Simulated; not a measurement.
# How long does r²SCAN take for CH5GeInO?

CH5GeInO has 9 atoms, and is taken here as neutral and with spin multiplicity 1. A run at the r²SCAN-D4/def2-SVP level (111 basis functions) finished in 1.7 s, on 2 threads of an Intel Xeon at 2.7 GHz.

Neighbour distances include: In–O 1.95 Å, Ge–C 1.99 Å, C–O 1.39 Å, Ge–H 1.50 Å. Single points, run with an electronic-structure code. Each run used 2 threads of an Intel Xeon at 2.7 GHz.
- r²SCAN-D4 (def2-SVP, 111 functions; no search from other starts; core potential): 1.7 s; energy −2383.13231 hartree
- HF (STO-3G, 60 functions): 0.69 s; energy −7848.78481 hartree

No ratio is drawn from the two times, since the runs differ in settings.

The r²SCAN-D4/def2-SVP run was launched with `dft run input.yaml --threads 2 --pin off --max-ram 4350MiB --events-out events.jsonl --progress --plain --runs-dir runs`.

Times are wall-clock times, each measured once on a host shared with other jobs, which makes it rough. The program was a development build of December 2026, and later builds may differ in speed. Unless noted, its times include a search for a lower state from other starts. Results belong to these settings; their convergence is not shown here.
